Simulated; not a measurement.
# Nb3Pb at 2 levels of theory: results, times and hardware

The system is a crystal of composition Nb3Pb. A relaxation of cell and atoms at the r²SCAN level (4 atoms, 4×4×4 k mesh) took 15 s, on 1 thread of a virtual AMD Turin (Zen 5).

Starting cell: 4 atoms, space group Fm-3m, edges of 4.847 Å, angles of 60°, 20.13 Å³ per atom. Relaxations of cell and atoms, computed with an electronic-structure code. Settings: a 4×4×4 k mesh; no spin polarisation.

| Method | Basis | Relaxed volume (Å³/atom) | Gap (eV) | Wall time | Hardware |
| --- | --- | --- | --- | --- | --- |
| PBE | PAW, 420 eV | 19.43 | none | 8.8 s | 1 thread, Arm Neoverse V1 |
| r²SCAN | PAW, 500 eV | 19.20 | none | 15 s | 1 thread, virtual AMD Turin (Zen 5) |

No cost ratio is given, since the runs differ in hardware and settings.

The r²SCAN run was launched with `dft run input.yaml --threads 1 --pin off --max-ram 3072MiB --backend cpu --events-out ev --progress --plain --runs-dir out`.

Each time is the wall time of a single run on a host shared with other jobs, which makes it rough. The times of the program are those of a development build of December 2026. Results belong to these settings; their convergence is not shown here.
